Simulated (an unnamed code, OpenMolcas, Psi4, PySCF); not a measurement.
# How long does CCSD(T) take for CaBr?

CaBr has 2 atoms, and is taken here with a charge of +1 and with spin multiplicity 1. A run at the CCSD(T)/cc-pVTZ level (86 basis functions) took 8.1 s in the unnamed code, on 1 thread of an Arm Neoverse V1.

Neighbour distances: Ca–Br 2.60 Å. Single points, run with the unnamed code.

| Method | Basis | Energy (hartree) | Correlation energy (hartree) | HOMO–LUMO gap (eV) | Wall time | Hardware | Notes |
| --- | --- | --- | --- | --- | --- | --- | --- |
| PBE | STO-3G (31 functions) | −3215.89037 | – | – | 2.1 s | 1 thread, Arm Neoverse V2 |  |
| revPBE | STO-3G (31 functions) | −3216.23298 | – | – | 2.0 s | 1 thread, Arm Neoverse V2 |  |
| r²SCAN | STO-3G (31 functions) | −3216.63841 | – | – | 3.9 s | 1 thread, Arm Neoverse V2 |  |
| HF | STO-3G (31 functions) | −3214.52387 | – | 7.71 | 0.30 s | 1 thread, Arm Neoverse V1 |  |
| B3LYP | STO-3G (31 functions) | −3216.55679 | – | – | 1.5 s | 1 thread, Arm Neoverse V2 |  |
| PBE0 | STO-3G (31 functions) | −3216.18770 | – | – | 1.6 s | 1 thread, Arm Neoverse V2 |  |
| ωB97M-V | STO-3G (31 functions) | −3216.73485 | – | – | 24 s | 1 thread, Arm Neoverse V2 |  |
| B2PLYP | STO-3G (31 functions) | −3216.07019 | – | – | 2.0 s | 1 thread, Arm Neoverse V2 | 14 frozen orbitals |
| MP2 | STO-3G (31 functions) | −3214.54440 | −0.02053 | – | 0.26 s | 1 thread, Arm Neoverse V2 | 14 frozen orbitals |
| RPA@PBE | STO-3G (31 functions) | −3214.57111 | −0.06041 | – | 3.3 s | 1 thread, Arm Neoverse V2 | 14 frozen orbitals |
| CCSD(T) | STO-3G (31 functions) | −3214.55158 | −0.02771 | – | 0.40 s | 1 thread, Arm Neoverse V2 | 14 frozen orbitals |
| CCSD(T) | cc-pVTZ (86 functions) | −3249.53396 | −0.42251 | – | 8.1 s | 1 thread, Arm Neoverse V1 | 14 frozen orbitals |
| CCSDT | STO-3G (31 functions) | −3214.55187 | −0.02800 | – | 0.87 s | 1 thread, Arm Neoverse V2 | 14 frozen orbitals |
| CCSDT(Q) | STO-3G (31 functions) | −3214.55219 | −0.02832 | – | 1.1 s | 1 thread, Arm Neoverse V2 | 14 frozen orbitals |
| CCSDTQ | STO-3G (31 functions) | −3214.55195 | −0.02808 | – | 42 s | 1 thread, Arm Neoverse V2 | 14 frozen orbitals |
| full CI | STO-3G (31 functions) | −3214.55190 | – | – | 5.1 s | 1 thread, Arm Neoverse V2 | 14 frozen orbitals |

With matching settings and hardware, ωB97M-V/STO-3G took about 6.1 times as long as r²SCAN/STO-3G, B2PLYP/STO-3G about 0.51 times and full CI/STO-3G about 1.3 times. A ratio under one can come from fewer iterations or a quieter host. No ratio to r²SCAN/STO-3G is drawn for some of the others, because of different hardware or settings, searches for a lower state or a very short run. CCSDTQ/STO-3G lies 0.37 millihartree below CCSD(T)/STO-3G.

The geometry is the same as above. Single points, computed with Psi4 1.11. Settings: cc-pVTZ (86 functions). Hardware for each run: 1 thread of an Intel Xeon 6975P-C (Granite Rapids).

| Method | Energy (hartree) | Correlation energy (hartree) | HOMO–LUMO gap (eV) | Notes |
| --- | --- | --- | --- | --- |
| HSE06 | −3251.17205 | – | 3.91 |  |
| DSD-PBEP86 | −3250.39371 | – | – | 14 frozen orbitals; density fitting for correlation |
| MP3 | −3249.52165 | −0.41019 | – | 14 frozen orbitals |
| CCSD(T) | −3249.53396 | −0.42251 | – | 14 frozen orbitals |

No ratio to HSE06 is drawn for DSD-PBEP86, MP3 or CCSD(T), since the runs differ in settings.

The geometry is the same as above. Single points, run with PySCF 2.14.0. Settings: cc-pVTZ (86 functions). Hardware for each run: 1 thread of an Arm Neoverse V2.

| Method | Energy (hartree) | Correlation energy (hartree) | HOMO–LUMO gap (eV) | Notes |
| --- | --- | --- | --- | --- |
| PBE | −3251.03438 | – | 2.95 |  |
| r²SCAN | −3251.59717 | – | 3.95 |  |
| PBE0 | −3251.16943 | – | 4.66 |  |
| B2PLYP | −3251.09207 | – | – | 14 frozen orbitals |
| CCSD(T) | −3249.53396 | −0.42251 | – | 14 frozen orbitals |

The geometry is the same as above. Single points, computed with OpenMolcas 26.06. Settings: cc-pVTZ (86 functions). Each run used 1 thread of an Arm Neoverse V1.

| Method | Energy (hartree) | Correlation energy (hartree) | HOMO–LUMO gap (eV) | Notes |
| --- | --- | --- | --- | --- |
| PBE | −3251.03438 | – | 2.95 |  |
| r²SCAN | −3251.59714 | – | 3.95 |  |
| HF | −3249.11145 | – | 8.92 |  |
| PBE0 | −3251.16942 | – | 4.66 |  |
| B2PLYP | −3251.09207 | – | – | 14 frozen orbitals |
| MP2 | −3249.49940 | −0.38795 | – | 14 frozen orbitals |
| CCSD(T) | −3249.53396 | −0.42251 | – | 14 frozen orbitals |

MP2 gives 92 % of the correlation energy of CCSD(T).

The CCSD(T)/cc-pVTZ (unnamed code) run was launched with `dft run molecule.yaml --threads 1 --pin off --max-ram 3480MiB --events-out events.jsonl --progress --plain --runs-dir runs`.

Times are wall-clock times, each measured once on a host shared with other jobs, which makes it rough. The times of the unnamed code are those of a development build of December 2026. Unless noted, its times include a search for a lower state from other starts. Results belong to these settings; their convergence is not shown here.
